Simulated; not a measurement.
# How long does HSE06 take for Sr31TaO32?

The system is a supercell of composition Sr31TaO32 with a charge of +2 per cell. A run at the HSE06 level (64 atoms, 1×1×1 shifted k mesh) took 54 s, on one NVIDIA GB300 GPU and 8 threads of an Arm Neoverse V2.

Cell: 64 atoms, edges of 10.245 Å, angles of 90°, 16.80 Å³ per atom. Single point with forces, populations and analysis of states, run with an electronic-structure code. Settings: plane waves to 420 eV with PAW; a 1×1×1 shifted k mesh; spin-polarised; symmetry off. HSE06 took 54 s on one NVIDIA GB300 GPU and 8 threads of an Arm Neoverse V2. Result: gap 0.61 eV, largest force 0.724 eV/Å, net moment 1.00 μB.

The forces show that the atoms are well away from equilibrium.

Starting cell: 64 atoms, edges of 10.245 Å, angles of 90°, 16.80 Å³ per atom. Its atoms' positions may differ from those above. Relaxation of the atoms, computed with an electronic-structure code. Further output: populations. Settings: plane waves to 420 eV with PAW; a 1×1×1 shifted k mesh; spin-polarised; symmetry off. PBEsol took 22 s on one NVIDIA GB300 GPU and 8 threads of an Arm Neoverse V2. Result: gap 0.08 eV, net moment 1.00 μB.

The HSE06 run was launched with `dft run in.yaml --threads 8 --pin off --max-ram 118750MiB --runs-dir r --events-out ev --progress --plain --backend cuda --devices 0,`.

Each time is the wall time of a single run on a shared host, where other jobs can slow it. Other jobs may have used the GPU too. The times of the program are those of a development build of December 2026. With spin, its times can include a search for a lower state. Gaps lie between the cell's highest filled and lowest empty level on the k mesh. The results hold for the settings shown, and need not be converged.
